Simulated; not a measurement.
What PBE and B3LYP cost for Be5H18O5

Be5H18O5 has 28 atoms, and is taken here with a charge of −1 and with spin multiplicity 2. A run at the B3LYP-D4/def2-SVP level (205 basis functions) finished in 6.0 s, on 4 threads of an AMD EPYC 9R45 (Zen 5), building on an earlier run. Every run below took under ten seconds.

Neighbour distances include: Be–O 1.57 to 1.80 Å, Be–Be 2.18 Å, O–H 0.97 to 1.08 Å, Be–H 1.36 to 1.50 Å. No bond of normal length joins Be4H10O4, BeH4O, H2 and H2, which come within 1.19 Å. Single points, run with an electronic-structure code. Settings: def2-SVP (205 functions); unrestricted; no search from other starts. Hardware for each run: 4 threads of an AMD EPYC 9R45 (Zen 5).

Method    Energy (hartree)  Wall time  Notes
PBE-D4    −459.96095        3.6 s      started from an earlier run
B3LYP-D4  −460.64604        6.0 s      started from an earlier run
PBE0-D4   −459.99840        7.0 s

No ratio to PBE-D4 is drawn for B3LYP-D4 or PBE0-D4, because of different settings or a start from an earlier run. The highest filled level lies above zero in at least one run, where the extra charge is then held only by the finite basis.

The B3LYP-D4 run was launched with:
    dft run in.yaml --threads 4 --pin off --events-out ev --progress --plain --max-ram 4787MiB

Each time is the wall time of a single run on a shared host, where other jobs can slow it. The times of the program are those of a development build of December 2026. The results hold for the settings shown, and need not be converged.
